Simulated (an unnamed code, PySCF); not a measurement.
# The cost of calculations on CH8N2Si3

CH8N2Si3 (SMILES N#C[SiH2][SiH2][SiH2]N) has 14 atoms, and is taken here as neutral and with spin multiplicity 1. A run at the CCSD(T)/def2-SVP level (136 basis functions) finished in 22 s in the unnamed code, on 2 threads of an Intel Xeon Platinum 8375C (Ice Lake).

Neighbour distances include: Si–Si 2.33 Å, Si–N 1.72 Å, Si–C 1.87 Å, C–N 1.15 Å. TDDFT calculations with polarisability, run with PySCF 2.14.0 (with in-house routines). Settings: density fitting. Hardware for each run: 1 thread of an Intel Xeon 6975P-C (Granite Rapids).

| Method | Basis | Lowest singlet excitation (eV) | HOMO–LUMO gap (eV) | Notes |
| --- | --- | --- | --- | --- |
| BP86 | 3-21G (82 functions) | 3.95 | 3.84 | 1 singlet and 2 triplets |
| PBE0 | def2-SVPD (196 functions) | 4.98 | 6.09 | 6 singlets and 2 triplets; also fields on a grid |

Another geometry was used too. Neighbour distances include: Si–Si 2.35 to 2.36 Å, Si–N 1.74 Å, Si–C 1.86 Å, C–N 1.17 Å. Single points, computed with the unnamed code. Hardware for each run: 2 threads of an Intel Xeon Platinum 8375C (Ice Lake).

| Method | Basis | Energy (hartree) | Correlation energy (hartree) | Wall time | Notes |
| --- | --- | --- | --- | --- | --- |
| MP2 | def2-TZVPP (331 functions) | −1019.26544 | −0.92365 | 17 s | 18 frozen orbitals |
| CCSD(T) | def2-SVP (136 functions) | −1018.69836 | −0.84457 | 22 s | 18 frozen orbitals |

No ratio is drawn from the two times, since the runs differ in settings.

Another geometry was used too. Neighbour distances include: Si–Si 2.31 to 2.32 Å, Si–N 1.72 Å, Si–C 1.87 Å, C–N 1.15 Å. Single point, run with the unnamed code. Settings: def2-SVP (136 functions); no search from other starts. r²SCAN-D4 took 2.9 s on 2 threads of an Intel Xeon Platinum 8375C (Ice Lake). Result: energy −1020.34905 hartree, HOMO–LUMO gap 4.79 eV.

The CCSD(T)/def2-SVP run was launched with `dft run input.yaml --threads 2 --pin off --max-ram 5220MiB --events-out events.jsonl --progress --plain --runs-dir runs`.

Each time is the wall time of a single run on a host shared with other jobs, which makes it rough. The times of the unnamed code are those of a development build of December 2026. Unless noted, its times include a search for a lower state from other starts. The results hold for the settings shown, and need not be converged.
